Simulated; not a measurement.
# The cost of calculations on BeZnSnH2S

BeZnSnH2S has 6 atoms, and is taken here as neutral and with spin multiplicity 1. A run at the r²SCAN-D4/def2-SVP level (94 basis functions) finished in 6.3 s, on 1 thread of an Intel Xeon at 2.5 GHz (Skylake/Cascade Lake). Every run below took under a minute.

Neighbour distances include: Zn–Sn 2.44 Å, Sn–S 2.57 Å, Be–Sn 2.39 Å, Be–Zn 2.61 Å. Single points, computed with an electronic-structure code. Hardware for each run: 1 thread of an Intel Xeon at 2.5 GHz (Skylake/Cascade Lake).
- r²SCAN-D4 (def2-SVP, 94 functions; no search from other starts; core potential): 6.3 s; energy −2407.46731 hartree
- HF (STO-3G, 61 functions): 34 s; energy −8129.38329 hartree

No cost ratio is given, since the runs differ in settings.

The r²SCAN-D4/def2-SVP run was launched with `dft run input.yaml --threads 1 --pin off --max-ram 2610MiB --events-out events.jsonl --progress --plain --runs-dir runs`.

Times are wall-clock times, each measured once on a host shared with other jobs, which makes it rough. The program was a development build of December 2026, and later builds may differ in speed. Unless noted, its times include a search for a lower state from other starts. Results belong to these settings; their convergence is not shown here.
